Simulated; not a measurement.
# How long does CCSD(T) take for BAsH2?

BAsH2 has 4 atoms, and is taken here with a charge of +1 and with spin multiplicity 4, which need not be its ground state. A run at the CCSD(T)/def2-QZVPP level (206 basis functions) needed 4.3 min, on 1 thread of an Arm Neoverse V2. Every run below took under five minutes.

Neighbour distances: B–As 2.00 Å, B–H 1.20 Å. Single points, run with an electronic-structure code.

| Method | Basis | Energy (hartree) | Correlation energy (hartree) | Wall time | Hardware | Notes |
| --- | --- | --- | --- | --- | --- | --- |
| BLYP | def2-QZVPP (206 functions) | −2261.57959 | – | 10 s | 1 thread, Arm Neoverse V2 | unrestricted |
| PBE | def2-QZVPP (206 functions) | −2261.15674 | – | 9.0 s | 1 thread, Arm Neoverse V2 | unrestricted |
| B97M-V | def2-QZVPP (206 functions) | −2261.12993 | – | 18 s | 1 thread, Arm Neoverse V2 | unrestricted |
| r²SCAN | def2-QZVPP (206 functions) | −2261.50789 | – | 10 s | 1 thread, Arm Neoverse V2 | unrestricted |
| HF | def2-QZVPP (206 functions) | −2259.73374 | – | 4.5 s | 1 thread, Arm Neoverse V2 | unrestricted |
| B3LYP | def2-QZVPP (206 functions) | −2261.58586 | – | 7.0 s | 1 thread, Arm Neoverse V2 | unrestricted |
| PBE0 | def2-QZVPP (206 functions) | −2261.22741 | – | 6.5 s | 1 thread, Arm Neoverse V2 | unrestricted |
| ωB97M-V | def2-QZVPP (206 functions) | −2261.39152 | – | 18 s | 1 thread, Arm Neoverse V2 | unrestricted |
| B2PLYP | def2-QZVPP (206 functions) | −2261.09930 | – | 12 s | 1 thread, Arm Neoverse V2 | 15 frozen orbitals; unrestricted |
| CCSD(T) | def2-TZVPP (107 functions) | −2259.88374 | −0.19890 | 8.5 s | 1 × NVIDIA H100 + 2 threads, AMD EPYC 7R13 (Zen 3) | 15 frozen orbitals; restricted open-shell |
| CCSD(T) | def2-QZVPP (206 functions) | −2259.93852 | −0.20738 | 4.3 min | 1 thread, Arm Neoverse V2 | 15 frozen orbitals; restricted open-shell |

No ratio to PBE/def2-QZVPP is drawn for the higher levels, because of different hardware or settings or searches for a lower state.

The CCSD(T)/def2-QZVPP run was launched with `dft run in.yaml --threads 1 --pin off --events-out ev --progress --plain --max-ram 2393MiB`.

Times are wall-clock times, each measured once on a shared host, where other jobs can slow it. Other jobs may have used the GPU too. The times of the program are those of a development build of December 2026. Unless noted, its times include a search for a lower state from other starts. The results hold for the settings shown, and need not be converged.
